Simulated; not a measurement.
# B2H2F: results and run times by method

B2H2F (SMILES B=[BH-]F) has 5 atoms, and is taken here with a charge of −1 and with spin multiplicity 3, which need not be its ground state. A run at the CCSD(T)/def2-TZVPPD level (148 basis functions) finished in 45 s, on 2 threads of an Arm Neoverse V1.

Neighbour distances: B–F 1.39 Å, B–B 1.62 Å, B–H 1.21 to 1.23 Å. Single point, computed with an electronic-structure code. Settings: def2-TZVPPD (148 functions); unrestricted. CCSD(T) (3 frozen orbitals) took 45 s on 2 threads of an Arm Neoverse V1. Result: energy −150.48726 hartree, correlation energy −0.48168 hartree.

Another geometry was used too. Neighbour distances: B–F 1.49 Å, B–B 1.49 Å, B–H 1.20 to 1.24 Å. Single point, run with an electronic-structure code. Settings: def2-SVPD (79 functions); unrestricted; no search from other starts. r²SCAN-D4 took 1.4 s on 2 threads of an Arm Neoverse V1. Result: energy −150.51634 hartree.

The CCSD(T)/def2-TZVPPD run was launched with `dft run input.yaml --threads 2 --pin off --max-ram 4350MiB --events-out events.jsonl --progress --plain --runs-dir runs`.

Each time is the wall time of a single run on a shared host, where other jobs can slow it. The times of the program are those of a development build of December 2026. Unless noted, its times include a search for a lower state from other starts. The results hold for the settings shown, and need not be converged.
